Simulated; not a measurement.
# Timings for C3H5BN2: r²SCAN, CCSD(T) and more

C3H5BN2 (SMILES Bc1c[nH]cn1) has 11 atoms, and is taken here as neutral and with spin multiplicity 1. A run at the CCSD(T)/def2-SVP level (109 basis functions) needed 5.4 s, on 2 threads of an Intel Xeon 6975P-C (Granite Rapids). Every run below took under ten seconds.

Neighbour distances include: C–N 1.30 to 1.40 Å, C–C 1.40 Å, B–C 1.52 Å, N–H 1.01 Å. Single points, run with an electronic-structure code. Hardware for each run: 2 threads of an Intel Xeon 6975P-C (Granite Rapids).

| Method | Basis | Energy (hartree) | Correlation energy (hartree) | Wall time | Notes |
| --- | --- | --- | --- | --- | --- |
| MP2 | def2-TZVPP (256 functions) | −251.14297 | −0.97291 | 3.9 s | 6 frozen orbitals |
| CCSD(T) | def2-SVP (109 functions) | −250.75652 | −0.86637 | 5.4 s | 6 frozen orbitals |

No ratio is drawn from the two times, since the runs differ in settings.

Another geometry was used too. Neighbour distances include: C–N 1.29 to 1.38 Å, C–C 1.39 Å, B–C 1.53 Å, N–H 1.01 Å. Single point, computed with an electronic-structure code. Settings: def2-SVP (109 functions); no search from other starts. r²SCAN-D4 took 0.92 s on 2 threads of an Intel Xeon 6975P-C (Granite Rapids). Result: energy −251.32588 hartree, HOMO–LUMO gap 4.33 eV.

The CCSD(T)/def2-SVP run was launched with `dft run input.yaml --threads 2 --pin off --max-ram 5220MiB --events-out events.jsonl --progress --plain --runs-dir runs`.

Times are wall-clock times, each measured once on a shared host, where other jobs can slow it. The times of the program are those of a development build of December 2026. Unless noted, its times include a search for a lower state from other starts. The results hold for the settings shown, and need not be converged.
